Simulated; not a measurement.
GePNH6O: results and run times by method

GePNH6O (SMILES N[PH](O)=[GeH2]) has 10 atoms, and is taken here as neutral and with spin multiplicity 1. A run at the r²SCAN-D4/def2-SVP level (108 basis functions) needed 2.2 s, on 2 threads of an Arm Neoverse V1. Every run below took under ten seconds.

Neighbour distances include: Ge–P 2.35 Å, P–O 1.63 Å, P–N 1.68 Å, Ge–H 1.58 to 1.60 Å. Single points, run with an electronic-structure code. Each run used 2 threads of an Arm Neoverse V1.

Method     Basis                     Energy (hartree)  Wall time  Notes
r²SCAN-D4  def2-SVP (108 functions)  −2551.35766       2.2 s      no search from other starts
HF         STO-3G (43 functions)     −2519.64265       0.24 s

No cost ratio is given, since the runs differ in settings.

The r²SCAN-D4/def2-SVP run was launched with:
    dft run input.yaml --threads 2 --pin off --max-ram 4350MiB --events-out events.jsonl --progress --plain --runs-dir runs

Times are wall-clock times, each measured once on a host shared with other jobs, which makes it rough. The times of the program are those of a development build of December 2026. Unless noted, its times include a search for a lower state from other starts. Results belong to these settings; their convergence is not shown here.
